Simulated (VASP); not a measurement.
# The cost of calculations on Cs2RbSb

The system is a crystal of composition Cs2RbSb. A run at the PBE0 level (4 atoms, 4×4×4 k mesh) finished in 49 min in VASP, with 1 MPI rank on an AMD EPYC 7R13 (Zen 3).

Cell: 4 atoms, space group Fm-3m, edges of 6.477 Å, angles of 60°, 48.04 Å³ per atom. Single points, computed with VASP 6.6.1. Settings: no spin polarisation.

| Method | Basis | k mesh | Gap (eV) | Pressure (GPa) | Wall time | Hardware |
| --- | --- | --- | --- | --- | --- | --- |
| PBE | PAW (Cs_sv, Rb_sv, Sb), 500 eV | 6×6×6 | 0.39 | 0.5 | 44 s | 1 MPI rank, Intel Xeon 6975P-C (Granite Rapids) |
| r²SCAN | PAW (Cs_sv, Rb_sv, Sb), 550 eV | 6×6×6 | 0.88 | 0.1 | 3.3 min | 1 MPI rank, Intel Xeon 6975P-C (Granite Rapids) |
| PBE0 | PAW (Cs_sv, Rb_sv, Sb), 400 eV | 4×4×4 | 1.56 | 0.0 | 49 min | 1 MPI rank, AMD EPYC 7R13 (Zen 3) |

No ratio to PBE is drawn for r²SCAN or PBE0, since the runs differ in hardware or settings. The times of r²SCAN and PBE0 include a first step with PBE, which took 48 s and 33 s. A busy host probably lengthened the run of PBE0.

Each step of the PBE0 run was launched with `mpirun -np 1 vasp_std > vasp.out`.

Each time is the wall time of a single run on a host shared with other jobs, which makes it rough. Gaps are read on the k mesh, which can miss the band edges. The results hold for the settings shown, and need not be converged.
